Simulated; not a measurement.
# How long does CCSD(T) take for PtO2?

PtO2 has 3 atoms, and is taken here as neutral and with spin multiplicity 1. A run at the CCSD(T)/def2-TZVPP level (118 basis functions) took 4.6 s, on 4 threads of an Arm Neoverse V1, building on an earlier run. Every run below took under ten seconds.

Neighbour distances: Pt–O 1.96 Å, O–O 1.40 Å. Single points, computed with an electronic-structure code. Settings: no search from other starts; core potential; started from an earlier run. Hardware for each run: 4 threads of an Arm Neoverse V1.

| Method | Basis | Energy (hartree) | Correlation energy (hartree) | HOMO–LUMO gap (eV) | Dipole (D) | Wall time | Notes |
| --- | --- | --- | --- | --- | --- | --- | --- |
| PBE-D4 | def2-TZVP (102 functions) | −269.59243 | – | 0.26 | 3.72 | 0.75 s | also forces |
| revPBE-D4 | def2-TZVP (102 functions) | −269.74384 | – | 0.32 | – | 0.70 s |  |
| r²SCAN-D4 | def2-TZVP (102 functions) | −269.66229 | – | 0.89 | – | 1.5 s |  |
| BHLYP-D4 | def2-TZVP (102 functions) | −269.43700 | – | 5.52 | – | 0.85 s |  |
| PBE0-D4 | def2-TZVP (102 functions) | −269.50933 | – | 3.01 | – | 0.81 s |  |
| CCSD(T) | def2-TZVPP (118 functions) | −269.09298 | −1.09483 | – | – | 4.6 s | 2 frozen orbitals |

No ratio to PBE-D4/def2-TZVP is drawn for the higher levels, since the runs differ in settings.

The CCSD(T)/def2-TZVPP run was launched with `dft run in.yaml --threads 4 --pin off --events-out ev --progress --plain --max-ram 3916MiB`.

Times are wall-clock times, each measured once on a shared host, where other jobs can slow it. The times of the program are those of a development build of December 2026. The results hold for the settings shown, and need not be converged.
